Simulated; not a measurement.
# The cost of calculations on CH5Al2F

CH5Al2F (SMILES [CH3][AlH2-][Al+][F]) has 9 atoms, and is taken here as neutral and with spin multiplicity 1. A run at the r²SCAN-D4/def2-SVP level (89 basis functions) needed 3.0 s, on 1 thread of an Arm Neoverse V1. Every run below took under ten seconds.

Neighbour distances include: Al–Al 2.57 Å, Al–F 1.66 Å, Al–C 1.99 Å, Al–H 1.59 Å. Single points, run with an electronic-structure code. Each one ran with 1 thread of an Arm Neoverse V1.
- r²SCAN-D4 (def2-SVP, 89 functions; no search from other starts): 3.0 s; energy −625.46099 hartree
- HF (STO-3G, 33 functions): 0.18 s; energy −616.38295 hartree

No cost ratio is given, since the runs differ in settings.

The r²SCAN-D4/def2-SVP run was launched with `dft run input.yaml --threads 1 --pin off --max-ram 2610MiB --events-out events.jsonl --progress --plain --runs-dir runs`.

Each time is the wall time of a single run on a shared host, where other jobs can slow it. The times of the program are those of a development build of December 2026. Unless noted, its times include a search for a lower state from other starts. Results belong to these settings; their convergence is not shown here.
